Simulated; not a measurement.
# How long does r²SCAN take for SiSbSe?

The system is a crystal of composition SiSbSe. A run at the r²SCAN level (3 atoms, 10×10×6 k mesh) needed 13 s, on 1 thread of an AMD EPYC 9R45 (Zen 5). Every run below took under a minute.

Cell: 3 atoms, space group P4mm, edges of 3.333, 3.333 and 7.249 Å, angles of 90°, 26.84 Å³ per atom. Single points with forces and stress, computed with an electronic-structure code. Settings: a 10×10×6 k mesh; no spin polarisation. Each run used 1 thread of an AMD EPYC 9R45 (Zen 5).
- PBE (plane waves to 420 eV with PAW; also bands on a path, DOS, Bader charges, populations and fields on a grid): 37 s; no gap, pressure 0.0 GPa, largest force 0.002 eV/Å
- r²SCAN (plane waves to 500 eV with PAW): 13 s; no gap, pressure −1.1 GPa, largest force 0.179 eV/Å

No ratio is drawn from the two times, since the runs differ in settings.

The r²SCAN run was launched with `dft run input.yaml --threads 1 --pin off --max-ram 2560MiB --backend cpu --events-out ev --progress --plain --runs-dir out`.

Each time is the wall time of a single run on a shared host, where other jobs can slow it. The program was a development build of December 2026, and later builds may differ in speed. The results hold for the settings shown, and need not be converged.
